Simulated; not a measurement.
# Timings for Mg3Ti2O7: PBE and r²SCAN

The system is a periodic cell of composition Mg3Ti2O7. A run at the r²SCAN level (24 atoms, 5×5×4 k mesh) took 5.2 min, on 1 thread of an Arm Neoverse V1.

Cell: 24 atoms, space group Cmc2_1, edges of 9.315, 9.315 and 5.363 Å, angles of 90°, 90° and 32.4°, 10.39 Å³ per atom. Single points with forces, stress, populations and field gradients, run with an electronic-structure code. Settings: a 5×5×4 k mesh; no spin polarisation. Each one ran with 1 thread of an Arm Neoverse V1.

| Method | Basis | Gap (eV) | Pressure (GPa) | Largest force (eV/Å) | Wall time | Notes |
| --- | --- | --- | --- | --- | --- | --- |
| PBE | PAW, 420 eV | 2.91 | −0.2 | 0.117 | 2.2 min |  |
| r²SCAN | PAW, 500 eV | 3.29 | −5.1 | 0.201 | 5.2 min | also fields on a grid |

No ratio is drawn from the two times, since the runs differ in settings.

The r²SCAN run was launched with `dft run input.yaml --threads 1 --pin off --max-ram 2560MiB --backend cpu --events-out ev --progress --plain --runs-dir out`.

Each time is the wall time of a single run on a host shared with other jobs, which makes it rough. The times of the program are those of a development build of December 2026. Gaps are read on the k mesh, which can miss the band edges. Results belong to these settings; their convergence is not shown here.
